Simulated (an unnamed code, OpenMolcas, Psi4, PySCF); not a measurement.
The cost of calculations on IBr

IBr (SMILES BrI) has 2 atoms, and is taken here as neutral and with spin multiplicity 3, which need not be its ground state. A run at the full CI/STO-3G level (45 basis functions) needed 2.2 s in the unnamed code, on 1 thread of an Arm Neoverse V1.

Neighbour distances: I–Br 2.46 Å. Single points, computed with the unnamed code. Settings: unrestricted. Each one ran with 1 thread of an Arm Neoverse V1.

Method    Basis                     Energy (hartree)  Correlation energy (hartree)  Wall time  Notes
PBE       def2-TZVP (98 functions)  −2871.40522       –                             18 s       core potential
revPBE    def2-TZVP (98 functions)  −2871.62389       –                             14 s       core potential
r²SCAN    def2-TZVP (98 functions)  −2871.90027       –                             33 s       core potential
HF        def2-TZVP (98 functions)  −2869.01017       –                             6.9 s      core potential
B3LYP     def2-TZVP (98 functions)  −2871.92140       –                             18 s       core potential
HSE06     def2-TZVP (98 functions)  −2871.51661       –                             20 s       core potential
ωB97M-V   def2-TZVP (98 functions)  −2871.62818       –                             93 s       core potential
PBE-QIDH  def2-TZVP (98 functions)  −2871.04197       –                             19 s       13 frozen orbitals; core potential
MP2       def2-TZVP (98 functions)  −2869.76402       −0.75385                      7.8 s      13 frozen orbitals; core potential
RPA@PBE   def2-TZVP (98 functions)  −2869.99760       −1.01896                      22 s       13 frozen orbitals; core potential
CCSD(T)   def2-TZVP (98 functions)  −2869.76501       −0.75484                      38 s       13 frozen orbitals; core potential
full CI   STO-3G (45 functions)     −9395.26226       –                             2.2 s      27 frozen orbitals

No ratio to PBE/def2-TZVP is drawn for the higher levels, because of different settings or searches for a lower state. MP2/def2-TZVP gives 100 % of the correlation energy of CCSD(T)/def2-TZVP.

The geometry is the same as above. Single points, run with Psi4 1.11. Settings: def2-TZVP (98 functions); unrestricted; core potential.

Method  Energy (hartree)  Correlation energy (hartree)  Dipole (D)  Hardware                                             Notes
PBE     −2871.40522       –                             0.68        1 thread, Intel Xeon Platinum 8259CL (Cascade Lake)  also forces
TPSS    −2871.59769       –                             0.72        1 thread, Intel Xeon Platinum 8259CL (Cascade Lake)  also forces
HF      −2869.01017       –                             2.16        1 thread, Intel Xeon 6975P-C (Granite Rapids)
B3LYP   −2871.92141       –                             0.83        1 thread, Intel Xeon Platinum 8259CL (Cascade Lake)  also forces
B2PLYP  −2871.24259       –                             –           1 thread, Intel Xeon Platinum 8259CL (Cascade Lake)  13 frozen orbitals; density fitting for correlation
MP2     −2869.76402       −0.75385                      –           1 thread, Intel Xeon 6975P-C (Granite Rapids)        13 frozen orbitals
MP3     −2869.73305       −0.72289                      –           1 thread, Intel Xeon 6975P-C (Granite Rapids)        13 frozen orbitals
CCSD    −2869.74523       −0.73506                      –           1 thread, Intel Xeon 6975P-C (Granite Rapids)        13 frozen orbitals

MP2 gives 103 % of the correlation energy of CCSD.

The geometry is the same as above. Single points, computed with PySCF 2.14.0. Settings: def2-TZVP (98 functions); unrestricted; core potential. Each one ran with 1 thread of an Arm Neoverse N1.

Method  Energy (hartree)  Dipole (D)  Notes
PBE     −2871.40522       0.68
r²SCAN  −2871.90027       0.87
PBE0    −2871.51321       0.92
B2PLYP  −2871.24256       –           13 frozen orbitals

The geometry is the same as above. Single points, computed with OpenMolcas 26.06. Settings: def2-TZVP (98 functions); unrestricted; core potential. Hardware for each run: 1 thread of an Arm Neoverse V1.

Method  Energy (hartree)  Dipole (D)
PBE     −2871.40523       0.68
r²SCAN  −2871.90035       0.87
HF      −2869.01017       2.16
B3LYP   −2871.92141       0.83

The full CI/STO-3G run was launched with:
    dft run molecule.yaml --threads 1 --pin off --max-ram 3480MiB --events-out events.jsonl --progress --plain --runs-dir runs

Times are wall-clock times, each measured once on a shared host, where other jobs can slow it. The unnamed code was a development build of December 2026, and later builds may differ in speed. Unless noted, its times include a search for a lower state from other starts. Results belong to these settings; their convergence is not shown here.
